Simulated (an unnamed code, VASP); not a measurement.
# SrCdI4 at 2 levels of theory: results, times and hardware

The system is a crystal of composition SrCdI4. A relaxation of cell and atoms at the r²SCAN+rVV10 level (6 atoms, 6×6×4 k mesh) needed 4.3 min in the unnamed code, on 2 threads of an AMD EPYC 7R13 (Zen 3).

Starting cell: 6 atoms, space group C2/m, edges of 8.360, 8.360 and 7.786 Å, angles of 117.1°, 117.1° and 30.7°, 40.86 Å³ per atom. Relaxation of cell and atoms, computed with the unnamed code. Settings: plane waves to 500 eV with PAW; a 6×6×4 k mesh; no spin polarisation. r²SCAN+rVV10 took 4.3 min on 2 threads of an AMD EPYC 7R13 (Zen 3). Result: relaxed volume 40.60 Å³/atom, gap 2.71 eV.

The cell is the same as at the start above. Single point with forces and stress, computed with VASP 6.6.1. Settings: plane waves to 500 eV with PAW (Cd, I, Sr_sv); a 6×6×4 k mesh; no spin polarisation; PBEsol. Result: gap 2.30 eV, pressure 0.1 GPa, largest force 0.025 eV/Å.

The r²SCAN+rVV10 run was launched with `dft run input.yaml --threads 2 --pin off --max-ram 29491MiB --backend cpu --events-out ev --progress --plain --runs-dir out`.

Each time is the wall time of a single run on a host shared with other jobs, which makes it rough. The unnamed code was a development build of December 2026, and later builds may differ in speed. Gaps are read on the k mesh, which can miss the band edges. The results hold for the settings shown, and need not be converged.
